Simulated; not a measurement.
# Timings for C3H4IIn: LDA, CCSD(T) and more

C3H4IIn (SMILES C#[C][In]([CH3])[I]) has 9 atoms, and is taken here as neutral and with spin multiplicity 1. A run at the CCSD(T)/def2-TZVPP level (249 basis functions) took 6.4 min, on 4 threads of an Arm Neoverse V2. Every run below took under ten minutes.

Neighbour distances: In–I 2.67 Å, In–C 2.08 to 2.13 Å, C–C 1.21 Å, C–H 1.07 to 1.09 Å. Single points, run with an electronic-structure code. Settings: core potential. Each one ran with 4 threads of an Arm Neoverse V2.

| Method | Basis | Energy (hartree) | Correlation energy (hartree) | HOMO–LUMO gap (eV) | Dipole (D) | Wall time | Notes |
| --- | --- | --- | --- | --- | --- | --- | --- |
| LDA | def2-TZVPP (249 functions) | −602.76463 | – | 3.54 | – | 1.4 s |  |
| BLYP-D4 | def2-TZVPP (249 functions) | −604.46501 | – | 3.56 | – | 2.6 s |  |
| B97M-V | def2-TZVPP (249 functions) | −604.58839 | – | 4.01 | – | 13 s |  |
| r²SCAN-D4 | def2-TZVPP (249 functions) | −604.71657 | – | 4.15 | 2.72 | 6.0 s | also forces |
| CAM-B3LYP | def2-TZVPP (249 functions) | −604.51265 | – | – | – | 3.7 s |  |
| HSE06-D4 | def2-TZVPP (249 functions) | −604.46238 | – | 4.75 | – | 4.1 s |  |
| PBE0-D4 | def2-TZVPP (249 functions) | −604.47243 | – | 5.50 | – | 3.8 s |  |
| B2PLYP | def2-TZVPP (249 functions) | −604.11809 | – | – | – | 8.0 s | 11 frozen orbitals |
| MP2 | def2-QZVPP (455 functions) | −603.49890 | −1.64238 | – | – | 23 s | 11 frozen orbitals |
| RPA@PBE | def2-TZVPP (249 functions) | −603.56766 | −1.77622 | – | – | 8.5 s | 11 frozen orbitals |
| CCSD(T) | def2-TZVPP (249 functions) | −603.12951 | −1.28023 | – | – | 6.4 min | 11 frozen orbitals |

With matching settings and hardware, B2PLYP/def2-TZVPP took about 5.5 times as long as LDA/def2-TZVPP, RPA@PBE/def2-TZVPP about 5.9 times and CCSD(T)/def2-TZVPP about 270 times. No ratio to LDA/def2-TZVPP is drawn for r²SCAN-D4/def2-TZVPP or MP2/def2-QZVPP, since the runs differ in settings.

The CCSD(T)/def2-TZVPP run was launched with `dft run in.yaml --threads 4 --pin off --events-out ev --progress --plain --max-ram 10444MiB`.

Times are wall-clock times, each measured once on a shared host, where other jobs can slow it. The times of the program are those of a development build of December 2026. Unless noted, its times include a search for a lower state from other starts. Results belong to these settings; their convergence is not shown here.
